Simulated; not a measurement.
C4H8O2SSi at 3 levels of theory: results, times and hardware

C4H8O2SSi (SMILES C=CC(=O)O[SiH2]SC) has 16 atoms, and is taken here as neutral and with spin multiplicity 1. A run at the CCSD(T)/def2-SVP level (160 basis functions) needed 56 s, on 4 threads of an Arm Neoverse V1. Every run below took under a minute.

Neighbour distances include: Si–S 2.13 Å, C–S 1.84 Å, Si–O 1.74 Å, C–O 1.23 to 1.35 Å. Single points, run with an electronic-structure code. Each one ran with 4 threads of an Arm Neoverse V1.

Method   Basis                       Energy (hartree)  Correlation energy (hartree)  Wall time  Notes
MP2      def2-TZVPP (382 functions)  −993.93769        −1.40740                      15 s       16 frozen orbitals
CCSD(T)  def2-SVP (160 functions)    −993.16227        −1.23275                      56 s       16 frozen orbitals

No cost ratio is given, since the runs differ in settings.

Another geometry was used too. Neighbour distances include: Si–S 2.14 Å, C–S 1.83 Å, Si–O 1.66 Å, C–O 1.21 to 1.33 Å. Single point, run with an electronic-structure code. Settings: def2-SVP (160 functions); no search from other starts. r²SCAN-D4 took 2.5 s on 4 threads of an Arm Neoverse V1. Result: energy −994.75850 hartree.

The CCSD(T)/def2-SVP run was launched with:
    dft run input.yaml --threads 4 --pin off --max-ram 7830MiB --events-out events.jsonl --progress --plain --runs-dir runs

Times are wall-clock times, each measured once on a host shared with other jobs, which makes it rough. The times of the program are those of a development build of December 2026. Unless noted, its times include a search for a lower state from other starts. Results belong to these settings; their convergence is not shown here.
